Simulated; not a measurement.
# What HF and r²SCAN cost for C6H2I2OS

C6H2I2OS (SMILES Ic1cc2c(I)csc2o1) has 12 atoms, and is taken here as neutral and with spin multiplicity 1. A run at the r²SCAN-D4/def2-SVP level (178 basis functions) finished in 2.4 s, on 8 threads of an Arm Neoverse V2. Every run below took under ten seconds.

Neighbour distances include: C–I 2.07 to 2.10 Å, C–S 1.72 to 1.74 Å, C–O 1.34 to 1.36 Å, C–C 1.35 to 1.42 Å. Single points, run with an electronic-structure code. Each one ran with 8 threads of an Arm Neoverse V2.

| Method | Basis | Energy (hartree) | HOMO–LUMO gap (eV) | Wall time | Notes |
| --- | --- | --- | --- | --- | --- |
| r²SCAN-D4 | def2-SVP (178 functions) | −1298.30320 | 3.90 | 2.4 s | no search from other starts; core potential |
| HF | STO-3G (100 functions) | −14393.98331 | – | 0.76 s |  |

No ratio is drawn from the two times, since the runs differ in settings.

The r²SCAN-D4/def2-SVP run was launched with `dft run input.yaml --threads 8 --pin off --max-ram 13920MiB --events-out events.jsonl --progress --plain --runs-dir runs`.

Times are wall-clock times, each measured once on a host shared with other jobs, which makes it rough. The program was a development build of December 2026, and later builds may differ in speed. Unless noted, its times include a search for a lower state from other starts. The results hold for the settings shown, and need not be converged.
